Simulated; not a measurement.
# The cost of calculations on ZnSiNH5S

ZnSiNH5S has 9 atoms, and is taken here as neutral and with spin multiplicity 1. A run at the r²SCAN-D4/def2-SVP level (106 basis functions) took 2.4 s, on 2 threads of an Arm Neoverse V1. Every run below took under ten seconds.

Neighbour distances include: Zn–Si 2.75 Å, Si–S 2.20 Å, Si–N 1.75 Å, S–H 1.32 Å. Single points, computed with an electronic-structure code. Each one ran with 2 threads of an Arm Neoverse V1.

| Method | Basis | Energy (hartree) | Wall time | Notes |
| --- | --- | --- | --- | --- |
| r²SCAN-D4 | def2-SVP (106 functions) | −2524.24270 | 2.4 s | no search from other starts |
| HF | STO-3G (46 functions) | −2492.62334 | 2.6 s |  |

No cost ratio is given, since the runs differ in settings.

The r²SCAN-D4/def2-SVP run was launched with `dft run input.yaml --threads 2 --pin off --max-ram 4350MiB --events-out events.jsonl --progress --plain --runs-dir runs`.

Times are wall-clock times, each measured once on a shared host, where other jobs can slow it. The times of the program are those of a development build of December 2026. Unless noted, its times include a search for a lower state from other starts. The results hold for the settings shown, and need not be converged.
